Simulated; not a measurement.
# The cost of calculations on MoH3O4F

MoH3O4F (SMILES [O]=[Mo]([OH])([OH])([OH])[F]) has 9 atoms, and is taken here as neutral and with spin multiplicity 1. A run at the CCSD(T)/def2-TZVPP level (253 basis functions) took 7.5 min, on 4 threads of an Arm Neoverse V2. Every run below took under ten minutes.

Neighbour distances: Mo–F 1.91 Å, Mo–O 1.66 to 1.88 Å, O–H 0.96 Å. Single points, run with an electronic-structure code. Settings: core potential. Each run used 4 threads of an Arm Neoverse V2.

| Method | Basis | Energy (hartree) | Correlation energy (hartree) | HOMO–LUMO gap (eV) | Dipole (D) | Wall time | Notes |
| --- | --- | --- | --- | --- | --- | --- | --- |
| LDA | def2-TZVPP (253 functions) | −468.28514 | – | 3.57 | – | 1.2 s |  |
| BLYP-D4 | def2-TZVPP (253 functions) | −471.11706 | – | 3.55 | – | 2.5 s |  |
| B97M-V | def2-TZVPP (253 functions) | −471.02491 | – | 4.06 | – | 9.5 s |  |
| r²SCAN-D4 | def2-TZVPP (253 functions) | −471.01746 | – | 3.95 | 3.06 | 5.0 s | also forces |
| CAM-B3LYP-D4 | def2-TZVPP (253 functions) | −470.97471 | – | 8.53 | – | 3.6 s |  |
| HSE06-D4 | def2-TZVPP (253 functions) | −470.69078 | – | 5.18 | – | 3.5 s |  |
| PBE0-D4 | def2-TZVPP (253 functions) | −470.70850 | – | 5.97 | – | 3.1 s |  |
| B2PLYP | def2-TZVPP (253 functions) | −470.81984 | – | – | – | 8.0 s | 5 frozen orbitals |
| MP2 | def2-QZVPP (456 functions) | −470.45949 | −1.98522 | – | – | 19 s | 5 frozen orbitals |
| RPA@PBE | def2-TZVPP (253 functions) | −470.96565 | −2.63255 | – | – | 7.0 s | 5 frozen orbitals |
| CCSD(T) | def2-TZVPP (253 functions) | −470.30266 | −1.85310 | – | – | 7.5 min | 5 frozen orbitals |

On like hardware and at like settings, B2PLYP/def2-TZVPP took about 6.4 times as long as LDA/def2-TZVPP, RPA@PBE/def2-TZVPP about 5.6 times and CCSD(T)/def2-TZVPP about 360 times. No ratio to LDA/def2-TZVPP is drawn for r²SCAN-D4/def2-TZVPP or MP2/def2-QZVPP, since the runs differ in settings.

Neighbour distances: Mo–F 1.91 Å, Mo–O 1.66 to 1.88 Å, O–H 0.96 Å. Single points, computed with an electronic-structure code. Settings: core potential.

| Method | Basis | Energy (hartree) | Correlation energy (hartree) | HOMO–LUMO gap (eV) | Dipole (D) | Wall time | Hardware | Notes |
| --- | --- | --- | --- | --- | --- | --- | --- | --- |
| PBE-D4 | def2-TZVPP (253 functions) | −470.79943 | – | 3.57 | 2.99 | 4.2 s | 2 threads, AMD EPYC 7R13 (Zen 3) | also forces |
| MP2 | def2-QZVPP (456 functions) | −470.45949 | −1.98521 | – | – | 6.0 s | 1 × NVIDIA H100 + 2 threads, AMD EPYC 7R13 (Zen 3) | 5 frozen orbitals |
| CCSD(T) | def2-TZVPP (253 functions) | −470.30266 | −1.85309 | – | – | 8.0 s | 1 × NVIDIA H100 + 2 threads, AMD EPYC 7R13 (Zen 3) | 5 frozen orbitals |

No ratio to PBE-D4/def2-TZVPP is drawn for MP2/def2-QZVPP or CCSD(T)/def2-TZVPP, since the runs differ in hardware and settings.

Neighbour distances at the start: Mo–F 1.83 Å, Mo–O 1.63 to 1.84 Å, O–H 0.95 to 0.97 Å. Geometry optimisation, computed with an electronic-structure code. Settings: def2-TZVP (213 functions); core potential. PBE0-D4 took 3.9 min on one NVIDIA H100 GPU and 2 threads of an AMD EPYC 7R13 (Zen 3). Result: energy −470.69412 hartree, dipole 3.05 D.

The CCSD(T)/def2-TZVPP (CPU) run was launched with `dft run in.yaml --threads 4 --pin off --events-out ev --progress --plain --max-ram 11315MiB`.

Each time is the wall time of a single run on a shared host, where other jobs can slow it. Other jobs may have used the GPU too. The times of the program are those of a development build of December 2026. Unless noted, its times include a search for a lower state from other starts. Results belong to these settings; their convergence is not shown here.
